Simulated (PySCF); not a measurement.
# C4H7O2: results and run times by method

C4H7O2 (SMILES CC(C)=C([O-])O) has 13 atoms, and is taken here with a charge of −1 and with spin multiplicity 1. A run at the ωB97X-D3(BJ)/ma-def2-TZVP level (252 basis functions) took 15 s in PySCF, on 1 thread of an Arm Neoverse V2. Every run below took under a minute.

Neighbour distances: C–O 1.26 to 1.41 Å, C–C 1.38 to 1.49 Å, O–H 0.96 Å, C–H 1.10 to 1.12 Å. Single points, computed with PySCF 2.14.0 (with in-house routines). Settings: density fitting. Hardware for each run: 1 thread of an Arm Neoverse V2.

| Method | Basis | Energy (hartree) | HOMO–LUMO gap (eV) | Wall time | Notes |
| --- | --- | --- | --- | --- | --- |
| r²SCAN | pcseg-1 (119 functions) | −306.92644 | 4.46 | 3.4 s | continuum solvent, 1,4-dioxane |
| ωB97X-D3(BJ) | ma-def2-TZVP (252 functions) | −307.34341 | 6.02 | 15 s |  |

No ratio is drawn from the two times, since the runs differ in settings.

Times are wall-clock times, each measured once on a host shared with other jobs, which makes it rough. Results belong to these settings; their convergence is not shown here.
